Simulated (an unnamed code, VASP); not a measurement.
# Timings for GdBi: PBE, HSE06 and more

The system is a crystal of composition GdBi. A run at the HSE06 level (2 atoms, 4×4×4 k mesh) took 32 min in VASP, with 4 MPI ranks on an Intel Xeon Platinum 8375C (Ice Lake).

Cell: 2 atoms, space group F-43m, edges of 5.063 Å, angles of 60°, 45.89 Å³ per atom. Single points with populations, run with VASP 6.6.1. Settings: a 4×4×4 k mesh; spin-polarised.

| Method | Basis | Gap (eV) | Pressure (GPa) | Net moment (μB) | Wall time | Hardware | Notes |
| --- | --- | --- | --- | --- | --- | --- | --- |
| PBE+U | PAW (Bi_d, Gd), 600 eV | 1.13 | 0.0 | 7.00 | 71 s | 1 MPI rank, AMD EPYC (Zen 5) | U = 6 eV on Gd |
| HSE06 | PAW (Bi_d, Gd), 520 eV | 1.73 | −0.6 | 7.00 | 32 min | 4 MPI ranks, Intel Xeon Platinum 8375C (Ice Lake) |  |

No cost ratio is given, since the runs differ in hardware and settings. The time of HSE06 includes a first step with PBE, which took 88 s.

Another cell: 2 atoms, space group F-43m, edges of 5.067 Å, angles of 60°, 46.00 Å³ per atom. Single points with forces, stress and populations, run with the unnamed code. Settings: spin-polarised. Hardware for each run: 2 threads of an AMD EPYC 7R13 (Zen 3).

| Method | Basis | k mesh | Gap (eV) | Pressure (GPa) | Net moment (μB) |
| --- | --- | --- | --- | --- | --- |
| PBE | PAW, 420 eV | 6×6×6 | 0.72 | −0.1 | 7.00 |
| r²SCAN | PAW, 500 eV | 8×8×8 | 1.38 | −0.8 | 7.00 |

Each step of the HSE06 run was launched with `mpirun -np 4 vasp_std > vasp.out`.

Times are wall-clock times, each measured once on a host shared with other jobs, which makes it rough. The unnamed code was a development build of December 2026. Gaps are read on the k mesh, which can miss the band edges. The results hold for the settings shown, and need not be converged.
